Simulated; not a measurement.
CH5GaOSi at 11 levels of theory: results, times and hardware

CH5GaOSi (SMILES O=[CH][GaH][SiH3]) has 9 atoms, and is taken here as neutral and with spin multiplicity 1. A run at the CCSD(T)/def2-TZVPP level (222 basis functions) finished in 2.0 min, on 4 threads of an Arm Neoverse V1. Every run below took under five minutes.

Neighbour distances include: Ga–Si 2.41 Å, Ga–C 2.02 Å, C–O 1.21 Å, Ga–H 1.57 Å. Single points, run with an electronic-structure code. Each one ran with 4 threads of an Arm Neoverse V1.

Method     Basis                       Energy (hartree)  Correlation energy (hartree)  HOMO–LUMO gap (eV)  Dipole (D)  Wall time  Notes
LDA        def2-TZVPP (222 functions)  −2325.57283       –                             2.35                –           1.2 s
revPBE-D4  def2-TZVPP (222 functions)  −2330.48029       –                             2.52                –           2.0 s
B97M-V     def2-TZVPP (222 functions)  −2330.22771       –                             2.78                –           9.5 s
r²SCAN-D4  def2-TZVPP (222 functions)  −2330.59399       –                             2.85                2.05        4.7 s      also forces
HSE06-D4   def2-TZVPP (222 functions)  −2330.17691       –                             3.71                –           3.5 s
PBE0-D4    def2-TZVPP (222 functions)  −2330.19026       –                             4.48                –           3.1 s
ωB97X-V    def2-TZVPP (222 functions)  −2330.43100       –                             8.69                –           8.0 s
B2PLYP     def2-TZVPP (222 functions)  −2330.11981       –                             –                   –           5.5 s      16 frozen orbitals
MP2        def2-QZVPP (423 functions)  −2328.91503       −1.02461                      –                   –           22 s       16 frozen orbitals
RPA@PBE    def2-TZVPP (222 functions)  −2328.99004       −1.23007                      –                   –           5.5 s      16 frozen orbitals
CCSD(T)    def2-TZVPP (222 functions)  −2328.63989       −0.80399                      –                   –           2.0 min    16 frozen orbitals

On like hardware and at like settings, B2PLYP/def2-TZVPP took about 4.4 times as long as LDA/def2-TZVPP, RPA@PBE/def2-TZVPP about 4.4 times and CCSD(T)/def2-TZVPP about 96 times. No ratio to LDA/def2-TZVPP is drawn for r²SCAN-D4/def2-TZVPP or MP2/def2-QZVPP, since the runs differ in settings.

The CCSD(T)/def2-TZVPP run was launched with:
    dft run in.yaml --threads 4 --pin off --events-out ev --progress --plain --max-ram 10444MiB

Times are wall-clock times, each measured once on a host shared with other jobs, which makes it rough. The times of the program are those of a development build of December 2026. Unless noted, its times include a search for a lower state from other starts. The results hold for the settings shown, and need not be converged.
